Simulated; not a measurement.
# TaCu34: results and run times by method

The system is a supercell of composition TaCu34. A run at the r²SCAN level (35 atoms, 3×3×2 k mesh) needed 15 s, on one NVIDIA H100 GPU and 2 threads of an AMD EPYC 7R13 (Zen 3).

Cell: 35 atoms, edges of 7.701, 7.701 and 10.268 Å, angles of 60°, 12.30 Å³ per atom. Single points with forces, computed with an electronic-structure code. Settings: a 3×3×2 k mesh; no spin polarisation. Each one ran with one NVIDIA H100 GPU and 2 threads of an AMD EPYC 7R13 (Zen 3).
- LDA (plane waves to 420 eV with PAW (an earlier set)): 12 s; no gap, largest force 0.065 eV/Å
- PBEsol (plane waves to 420 eV with PAW (an earlier set)): 12 s; no gap, largest force 0.039 eV/Å
- r²SCAN (plane waves to 500 eV with PAW (an earlier set)): 15 s; no gap, largest force 0.033 eV/Å

No ratio to LDA is drawn for r²SCAN, since the runs differ in settings.

Times are wall-clock times, each measured once on a shared host, where other jobs can slow it. Other jobs may have used the GPU too. The program was a development build of December 2026, and later builds may differ in speed. Results belong to these settings; their convergence is not shown here.
